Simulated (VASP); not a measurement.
# ZnBi3: results and run times by method

The system is a crystal of composition ZnBi3. A relaxation of cell and atoms at the r²SCAN level (4 atoms, 4×4×4 k mesh) took 5.5 min in VASP, with 1 MPI rank on an AMD EPYC (Zen 5).

Starting cell: 4 atoms, space group Pm-3m, edges of 4.873 Å, angles of 90°, 28.93 Å³ per atom. Relaxations of cell and atoms, run with VASP 6.6.1. Settings: no spin polarisation. Each run used 1 MPI rank on an AMD EPYC (Zen 5).
- PBEsol (plane waves to 600 eV with PAW (Bi_d, Zn); 10×10×10 mesh): 11 min; relaxed volume 27.45 Å³/atom, no gap
- r²SCAN (plane waves to 550 eV with PAW (Bi_d, Zn); 4×4×4 mesh): 5.5 min; relaxed volume 28.72 Å³/atom, no gap

No cost ratio is given, since the runs differ in settings. The time of r²SCAN includes a first relaxation with PBE, which took 36 s.

Each step of the r²SCAN run was launched with `mpirun -np 1 vasp_std > vasp.out`.

Times are wall-clock times, each measured once on a shared host, where other jobs can slow it. The results hold for the settings shown, and need not be converged.
